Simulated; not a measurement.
# Timings for C2HGaO: PBE0, CCSD(T) and more

C2HGaO (SMILES [O-]C#[C][GaH]) has 5 atoms, and is taken here with a charge of −1 and with spin multiplicity 2. A run at the CCSD(T)/def2-SVPD level (109 basis functions) took 45 s, on 2 threads of an Arm Neoverse V1. Every run below took under a minute.

Neighbour distances: Ga–C 1.85 Å, C–O 1.21 Å, C–C 1.28 Å, Ga–H 1.62 Å. Single points, run with an electronic-structure code. Settings: unrestricted. Each one ran with 2 threads of an Arm Neoverse V1.
- PBE0 (def2-TZVPD, 177 functions; also forces): 8.4 s; energy −2076.49832 hartree
- MP2 (def2-TZVPPD, 185 functions; 12 frozen orbitals): 9.6 s; energy −2075.20080 hartree, correlation energy −0.75822 hartree
- CCSD(T) (def2-SVPD, 109 functions; 12 frozen orbitals): 45 s; energy −2074.71645 hartree, correlation energy −0.69358 hartree

No ratio to PBE0/def2-TZVPD is drawn for MP2/def2-TZVPPD or CCSD(T)/def2-SVPD, since the runs differ in settings.

The CCSD(T)/def2-SVPD run was launched with `dft run input.yaml --threads 2 --pin off --max-ram 4350MiB --events-out events.jsonl --progress --plain --runs-dir runs`.

Each time is the wall time of a single run on a host shared with other jobs, which makes it rough. The program was a development build of December 2026, and later builds may differ in speed. Unless noted, its times include a search for a lower state from other starts. The results hold for the settings shown, and need not be converged.
